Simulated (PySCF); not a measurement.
# How long does MP2 take for C4H6N?

C4H6N (SMILES Cc1n[c+]1C) has 11 atoms, and is taken here with a charge of +1 and with spin multiplicity 1. A run at the MP2/6-31G level (57 basis functions) needed 15 s in PySCF, on 1 thread of an Intel Xeon at 2.5 GHz (Skylake/Cascade Lake).

Neighbour distances: C–N 1.34 Å, C–C 1.39 to 1.42 Å, C–H 1.09 to 1.10 Å. Single points with forces, computed with PySCF 2.14.0. Each run used 1 thread of an Intel Xeon at 2.5 GHz (Skylake/Cascade Lake).

| Method | Basis | Energy (hartree) | Correlation energy (hartree) | HOMO–LUMO gap (eV) | Wall time | Notes |
| --- | --- | --- | --- | --- | --- | --- |
| PBE | 3-21G (57 functions) | −208.96646 | – | 3.85 | 34 s |  |
| HF | 3-21G (57 functions) | −207.87514 | – | 15.07 | 4.5 s |  |
| B3LYP | 3-21G (57 functions) | −209.23767 | – | 6.15 | 30 s |  |
| PBE0 | def2-SVP (100 functions) | −210.02971 | – | 6.83 | 76 s |  |
| MP2 | 6-31G (57 functions) | −209.41556 | −0.44738 | – | 15 s | 5 frozen orbitals |

With matching settings and hardware, B3LYP/3-21G took about 0.88 times as long as PBE/3-21G. A ratio under one can come from fewer iterations or a quieter host. No ratio to PBE/3-21G is drawn for PBE0/def2-SVP or MP2/6-31G, since the runs differ in settings.

The MP2/6-31G run was launched with `OMP_NUM_THREADS=1 python input.py`.

Times are wall-clock times, each measured once on a shared host, where other jobs can slow it. Results belong to these settings; their convergence is not shown here.
